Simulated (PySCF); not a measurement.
# How long does PBE0 take for C3H7OS?

C3H7OS (SMILES C[OH+]C(C)=S) has 12 atoms, and is taken here with a charge of +1 and with spin multiplicity 1. A TDDFT calculation at the PBE0/def2-SVPD level (166 basis functions) needed 14 s in PySCF, on 1 thread of an Arm Neoverse V1. Every run below took under a minute.

Neighbour distances include: C–S 1.58 Å, C–O 1.47 to 1.52 Å, C–C 1.48 Å, O–H 0.98 Å. TDDFT calculation with polarisability, run with PySCF 2.14.0 (with in-house routines). Settings: def2-SVPD (166 functions); density fitting. PBE0 (6 singlets) took 14 s on 1 thread of an Arm Neoverse V1. Result: lowest singlet excitation 3.31 eV, HOMO–LUMO gap 5.21 eV.

The geometry is the same as above. Single point, run with PySCF 2.14.0 (with in-house routines). Settings: def2-TZVP (203 functions); density fitting. ωB97X-D3(BJ) took 10 s on 1 thread of an Arm Neoverse V1. Result: energy −591.79476 hartree, HOMO–LUMO gap 9.83 eV.

Times are wall-clock times, each measured once on a host shared with other jobs, which makes it rough. Results belong to these settings; their convergence is not shown here.
